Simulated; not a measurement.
# Timings for HfTi2S5: PBE and r²SCAN

The system is a crystal of composition HfTi2S5. A run at the r²SCAN level (8 atoms, 12×12×2 k mesh) took 52 s, on 1 thread of an Intel Xeon Platinum 8488C (Sapphire Rapids). Every run below took under a minute.

Cell: 8 atoms, space group P3m1, edges of 3.525, 3.525 and 16.021 Å, angles of 90°, 90° and 120°, 21.55 Å³ per atom. Single points with forces and stress, run with an electronic-structure code. Settings: no spin polarisation. Hardware for each run: 1 thread of an Intel Xeon Platinum 8488C (Sapphire Rapids).

| Method | Basis | k mesh | Gap (eV) | Pressure (GPa) | Largest force (eV/Å) | Wall time |
| --- | --- | --- | --- | --- | --- | --- |
| PBE | PAW, 420 eV | 6×6×2 | none | 0.0 | 0.047 | 8.0 s |
| r²SCAN | PAW, 500 eV | 12×12×2 | none | −1.0 | 0.232 | 52 s |

No ratio is drawn from the two times, since the runs differ in settings.

The r²SCAN run was launched with `dft run input.yaml --threads 1 --pin off --max-ram 2560MiB --backend cpu --events-out ev --progress --plain --runs-dir out`.

Times are wall-clock times, each measured once on a host shared with other jobs, which makes it rough. The program was a development build of December 2026, and later builds may differ in speed. The results hold for the settings shown, and need not be converged.
